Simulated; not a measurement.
# The cost of calculations on SrN2

The system is a crystal of composition SrN2. A run at the revPBE0 level (3 atoms, 6×6×6 k mesh) needed 15 s, on 4 threads of an Arm Neoverse V2.

Starting cell: 3 atoms, space group I4/mmm, edges of 4.139 Å, angles of 125.2°, 125.2° and 81.3°, 15.21 Å³ per atom. Relaxations of cell and atoms, computed with an electronic-structure code. Settings: no spin polarisation.
- PBE (plane waves to 420 eV with PAW; 9×9×9 mesh; also fields on a grid): 24 s on 1 thread of an Arm Neoverse V1; relaxed volume 15.49 Å³/atom, no gap
- PBEsol (plane waves to 420 eV with PAW; 14×14×14 mesh): 43 s on 1 thread of an Arm Neoverse V2; relaxed volume 14.73 Å³/atom, no gap
- r²SCAN (plane waves to 500 eV with PAW; 8×8×8 mesh): 40 s on 1 thread of an Arm Neoverse N1; relaxed volume 15.14 Å³/atom, no gap

No ratio to PBE is drawn for r²SCAN, since the runs differ in hardware and settings.

Another cell: 3 atoms, space group I4/mmm, edges of 4.135 Å, angles of 125°, 125° and 81.5°, 15.21 Å³ per atom. Single points with forces, stress and populations, computed with an electronic-structure code. Settings: plane waves to 420 eV with PAW; a 6×6×6 k mesh; no spin polarisation. Each run used 4 threads of an Arm Neoverse V2.
- PBE (also fields on a grid): 0.56 s; no gap, pressure 1.2 GPa, largest force 0.011 eV/Å
- revPBE0 (also DOS): 15 s; no gap, pressure −0.7 GPa, largest force 1.238 eV/Å

No ratio is drawn from the two times, since the runs differ in settings.

The revPBE0 run was launched with `dft run input.yaml --threads 4 --pin off --max-ram 8192MiB --backend cpu --events-out ev --progress --plain --runs-dir out`.

Times are wall-clock times, each measured once on a shared host, where other jobs can slow it. The times of the program are those of a development build of December 2026. Results belong to these settings; their convergence is not shown here.
